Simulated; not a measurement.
What PBE and PBE0 cost for Ge2O4

Ge2O4 has 6 atoms, and is taken here as neutral and with spin multiplicity 1. A run at the PBE0-D4/def2-TZVP level (220 basis functions) needed 4.0 s, on 4 threads of an Arm Neoverse V2. Every run below took under ten seconds.

Neighbour distances: Ge–O 1.80 to 2.01 Å, O–O 1.36 Å. Single points, computed with an electronic-structure code. Settings: def2-TZVP (220 functions); no search from other starts. Each one ran with 4 threads of an Arm Neoverse V2.

Method     Energy (hartree)  HOMO–LUMO gap (eV)  Wall time  Notes
PBE-D4     −4454.03680       0.94                2.1 s      started from an earlier run
r²SCAN-D4  −4454.77346       1.21                4.7 s      started from an earlier run
PBE0-D4    −4454.09258       3.01                4.0 s

No ratio to PBE-D4 is drawn for r²SCAN-D4 or PBE0-D4, because of different settings or a start from an earlier run.

The PBE0-D4 run was launched with:
    dft run in.yaml --threads 4 --pin off --events-out ev --progress --plain --max-ram 4787MiB

Each time is the wall time of a single run on a host shared with other jobs, which makes it rough. The times of the program are those of a development build of December 2026. Results belong to these settings; their convergence is not shown here.
